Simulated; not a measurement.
# The cost of calculations on Mo32S63

The system is a supercell of composition Mo32S63 with a charge of −1 per cell. A run at the HSE06 level (95 atoms, 1×1×1 shifted k mesh) needed 2.1 min, on one NVIDIA H100 GPU and 4 threads of an AMD EPYC 7R13 (Zen 3), building on an earlier run. Every run below took under five minutes.

Cell: 95 atoms, edges of 12.489, 12.489 and 12.083 Å, angles of 90°, 90° and 120°, 17.18 Å³ per atom. Single points with forces, computed with an electronic-structure code. Settings: spin-polarised; total moment held. Each one ran with one NVIDIA H100 GPU and 4 threads of an AMD EPYC 7R13 (Zen 3).
- PBE (plane waves to 420 eV with PAW (an earlier set); 2×2×2 shifted mesh; started from an earlier run; also populations, field gradients and analysis of states): 44 s; gap 0.24 eV, largest force 0.052 eV/Å, net moment 1.00 μB
- r²SCAN (plane waves to 500 eV with PAW (an earlier set); 1×1×1 shifted mesh): 14 s; gap 0.46 eV, largest force 0.218 eV/Å, net moment 1.00 μB
- HSE06 (plane waves to 420 eV with PAW (an earlier set); 1×1×1 shifted mesh; started from an earlier run; also populations, field gradients and analysis of states): 2.1 min; largest force 0.571 eV/Å

No ratio to PBE is drawn for r²SCAN or HSE06, since the runs differ in settings. At one k point in this cell, the results of HSE06 may be off.

Times are wall-clock times, each measured once on a host shared with other jobs, which makes it rough. Other jobs may have used the GPU too. The times of the program are those of a development build of December 2026. With spin, its times can include a search for a lower state. Gaps lie between the cell's highest filled and lowest empty level on the k mesh. Results belong to these settings; their convergence is not shown here.
